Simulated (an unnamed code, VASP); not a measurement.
# The cost of calculations on LiBH4

The system is a periodic cell of composition LiBH4. A run at the r²SCAN level (24 atoms, 4×4×6 k mesh) finished in 39 min in VASP, with 1 MPI rank on an AMD EPYC (Zen 5).

Starting cell: 24 atoms, space group P4_2/mnm, edges of 7.138, 7.138 and 4.216 Å, angles of 90°, 8.95 Å³ per atom. Relaxation of cell and atoms, run with the unnamed code. Settings: plane waves to 420 eV with PAW; a 4×4×4 k mesh; no spin polarisation; PBE. Result: relaxed volume 13.51 Å³/atom, gap 6.65 eV.

Another cell: 24 atoms, space group P4_2/mnm, edges of 8.141, 8.141 and 4.947 Å, angles of 90°, 13.66 Å³ per atom. Single point with forces and stress, run with VASP 6.6.1. Settings: plane waves to 830 eV with PAW (B, H, Li_sv); a 4×4×6 k mesh; no spin polarisation. r²SCAN took 39 min with 1 MPI rank on an AMD EPYC (Zen 5). Result: gap 7.22 eV, pressure −0.5 GPa, largest force 0.121 eV/Å.

The time of r²SCAN includes a first step with PBE, which took 9.3 min.

Each step of the r²SCAN run was launched with `mpirun -np 1 vasp_std > vasp.out`.

Each time is the wall time of a single run on a host shared with other jobs, which makes it rough. Gaps are read on the k mesh, which can miss the band edges. Results belong to these settings; their convergence is not shown here.
